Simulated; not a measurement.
# What r²SCAN and CCSD(T) cost for C5H6BN

C5H6BN (SMILES BC(C#N)=CC=C) has 13 atoms, and is taken here as neutral and with spin multiplicity 1. A run at the CCSD(T)/def2-SVP level (128 basis functions) needed 9.9 s, on 2 threads of an Intel Xeon 6975P-C (Granite Rapids). Every run below took under a minute.

Neighbour distances include: C–N 1.16 Å, C–C 1.35 to 1.44 Å, B–C 1.54 Å, C–H 1.09 to 1.10 Å. Single points, run with an electronic-structure code. Each one ran with 2 threads of an Intel Xeon 6975P-C (Granite Rapids).

| Method | Basis | Energy (hartree) | Correlation energy (hartree) | HOMO–LUMO gap (eV) | Dipole (D) | Wall time | Notes |
| --- | --- | --- | --- | --- | --- | --- | --- |
| PBE0 | def2-SVPD (188 functions) | −273.14256 | – | 4.61 | 4.98 | 3.6 s | also forces |
| MP2 | def2-TZVPP (301 functions) | −273.07752 | −1.06415 | – | – | 6.9 s | 7 frozen orbitals |
| CCSD(T) | def2-SVP (128 functions) | −272.67872 | −0.97014 | – | – | 9.9 s | 7 frozen orbitals |

No ratio to PBE0/def2-SVPD is drawn for MP2/def2-TZVPP or CCSD(T)/def2-SVP, since the runs differ in settings.

Another geometry was used too. Neighbour distances include: C–N 1.15 Å, C–C 1.33 to 1.44 Å, B–C 1.55 Å, C–H 1.08 Å. Single point, run with an electronic-structure code. Settings: def2-SVP (128 functions); no search from other starts. r²SCAN-D4 took 1.2 s on 2 threads of an Intel Xeon 6975P-C (Granite Rapids). Result: energy −273.29606 hartree, HOMO–LUMO gap 3.16 eV.

The CCSD(T)/def2-SVP run was launched with `dft run input.yaml --threads 2 --pin off --max-ram 5220MiB --events-out events.jsonl --progress --plain --runs-dir runs`.

Each time is the wall time of a single run on a shared host, where other jobs can slow it. The program was a development build of December 2026, and later builds may differ in speed. Unless noted, its times include a search for a lower state from other starts. Results belong to these settings; their convergence is not shown here.
